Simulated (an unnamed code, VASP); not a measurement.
What PBE cost for YRh

The system is a crystal of composition YRh.

Starting cell: 2 atoms, space group Pm-3m, edges of 3.407 Å, angles of 90°, 19.77 Å³ per atom. Relaxations of cell and atoms, computed with the unnamed code. Settings: no spin polarisation. Hardware for each run: 1 thread of an Arm Neoverse V1.

Method  Basis              k mesh    Relaxed volume (Å³/atom)  Gap (eV)  Wall time
PBE     all-electron LAPW  8×8×8     20.27                     none      46 s
PBEsol  all-electron LAPW  8×8×8     19.39                     none      44 s
r²SCAN  PAW, 500 eV        10×10×10  19.92                     none      24 s
r²SCAN  PAW, 500 eV        12×12×12  19.94                     none      33 s

No ratio to PBE is drawn for r²SCAN (10×10×10 mesh) or r²SCAN (12×12×12 mesh), since the runs differ in settings.

Another cell: 2 atoms, space group Pm-3m, edges of 3.405 Å, angles of 90°, 19.75 Å³ per atom. Single point with populations, run with VASP 6.6.1. Settings: plane waves to 400 eV with PAW (Rh_pv, Y_sv); a 3×3×3 k mesh; spin-polarised; HSE06 with 1 MPI rank on an Intel Xeon Platinum 8488C (Sapphire Rapids). Result: gap 2.89 eV, pressure −1.7 GPa.

Each step of the HSE06 run was launched with:
    mpirun -np 1 vasp_std > vasp.out

Each time is the wall time of a single run on a host shared with other jobs, which makes it rough. The times of the unnamed code are those of a development build of December 2026. Gaps are read on the k mesh, which can miss the band edges. Results belong to these settings; their convergence is not shown here.
